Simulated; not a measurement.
# The cost of calculations on CH3F3GeS

CH3F3GeS (SMILES F[CH2][Ge]([F])([F])[SH]) has 9 atoms, and is taken here as neutral and with spin multiplicity 1. A run at the CCSD(T)/def2-SVP level (121 basis functions) needed 27 s, on 2 threads of an Arm Neoverse V1. Every run below took under a minute.

Neighbour distances include: Ge–S 2.20 Å, Ge–F 1.73 Å, Ge–C 1.96 Å, C–F 1.36 Å. Single points, run with an electronic-structure code. Each one ran with 2 threads of an Arm Neoverse V1.

| Method | Basis | Energy (hartree) | Correlation energy (hartree) | Wall time | Notes |
| --- | --- | --- | --- | --- | --- |
| MP2 | def2-TZVPP (256 functions) | −2812.43437 | −1.33918 | 9.0 s | 18 frozen orbitals |
| CCSD(T) | def2-SVP (121 functions) | −2811.35387 | −1.09565 | 27 s | 18 frozen orbitals |

No ratio is drawn from the two times, since the runs differ in settings.

Another geometry was used too. Neighbour distances include: Ge–S 2.22 Å, Ge–F 1.76 Å, Ge–C 2.04 Å, C–F 1.35 Å. Single point, run with an electronic-structure code. Settings: def2-SVP (121 functions); no search from other starts. r²SCAN-D4 took 2.7 s on 2 threads of an Arm Neoverse V1. Result: energy −2813.89290 hartree, HOMO–LUMO gap 5.68 eV.

The CCSD(T)/def2-SVP run was launched with `dft run input.yaml --threads 2 --pin off --max-ram 5220MiB --events-out events.jsonl --progress --plain --runs-dir runs`.

Each time is the wall time of a single run on a shared host, where other jobs can slow it. The program was a development build of December 2026, and later builds may differ in speed. Unless noted, its times include a search for a lower state from other starts. Results belong to these settings; their convergence is not shown here.
